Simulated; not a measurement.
# Timings for BICl2: PBE, CCSD(T) and more

BICl2 has 4 atoms, and is taken here as neutral and with spin multiplicity 1. A run at the CCSD(T)/def2-TZVPP level (165 basis functions) needed 34 s, on 4 threads of an Arm Neoverse V2, building on an earlier run. Every run below took under a minute.

Neighbour distances: B–I 2.12 Å, B–Cl 1.74 Å. Single points, computed with an electronic-structure code. Settings: no search from other starts; core potential; started from an earlier run. Hardware for each run: 4 threads of an Arm Neoverse V2.

| Method | Basis | Energy (hartree) | Correlation energy (hartree) | HOMO–LUMO gap (eV) | Dipole (D) | Wall time | Notes |
| --- | --- | --- | --- | --- | --- | --- | --- |
| LDA | def2-TZVP (155 functions) | −1239.44471 | – | 3.78 | – | 0.65 s |  |
| PBE-D4 | def2-TZVP (155 functions) | −1242.68193 | – | 3.86 | – | 1.1 s |  |
| r²SCAN-D4 | def2-TZVP (155 functions) | −1243.14355 | – | 4.39 | 0.08 | 2.9 s | also forces |
| HF | def2-TZVP (155 functions) | −1240.48261 | – | 12.14 | – | 1.5 s |  |
| HSE06-D4 | def2-TZVP (155 functions) | −1242.76502 | – | 5.12 | – | 1.8 s |  |
| LC-ωPBE | def2-TZVP (155 functions) | −1242.85848 | – | 10.71 | – | 1.5 s |  |
| PBE0-D4 | def2-TZVP (155 functions) | −1242.78363 | – | 5.89 | – | 1.6 s |  |
| MP2 | def2-TZVP (155 functions) | −1241.44702 | −0.96440 | – | – | 1.4 s | 15 frozen orbitals |
| RPA@PBE | def2-TZVP (155 functions) | −1241.81138 | −1.37433 | – | – | 2.5 s | 15 frozen orbitals |
| CCSD(T) | def2-TZVPP (165 functions) | −1241.48774 | −1.00509 | – | – | 34 s | 15 frozen orbitals |

No ratio to PBE-D4/def2-TZVP is drawn for the higher levels, because of different settings or a start from an earlier run.

The CCSD(T)/def2-TZVPP run was launched with `dft run in.yaml --threads 4 --pin off --events-out ev --progress --plain --max-ram 3916MiB`.

Times are wall-clock times, each measured once on a shared host, where other jobs can slow it. The times of the program are those of a development build of December 2026. The results hold for the settings shown, and need not be converged.
